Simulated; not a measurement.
# Timings for C2HLiSn: HF and r²SCAN

C2HLiSn (SMILES [Li][C]1=[Sn]=[CH]1) has 5 atoms, and is taken here as neutral and with spin multiplicity 1. A run at the r²SCAN-D4/def2-SVP level (68 basis functions) needed 4.8 s, on 1 thread of an Intel Xeon at 2.5 GHz (Skylake/Cascade Lake). Every run below took under ten seconds.

Neighbour distances: Sn–C 2.12 to 2.21 Å, C–C 1.34 Å, Li–C 1.89 Å, C–H 1.08 Å. Single points, run with an electronic-structure code. Each run used 1 thread of an Intel Xeon at 2.5 GHz (Skylake/Cascade Lake).
- r²SCAN-D4 (def2-SVP, 68 functions; no search from other starts; core potential): 4.8 s; energy −298.50722 hartree
- HF (STO-3G, 43 functions): 3.0 s; energy −6045.87698 hartree

No cost ratio is given, since the runs differ in settings.

The r²SCAN-D4/def2-SVP run was launched with `dft run input.yaml --threads 1 --pin off --max-ram 2610MiB --events-out events.jsonl --progress --plain --runs-dir runs`.

Times are wall-clock times, each measured once on a host shared with other jobs, which makes it rough. The times of the program are those of a development build of December 2026. Unless noted, its times include a search for a lower state from other starts. The results hold for the settings shown, and need not be converged.
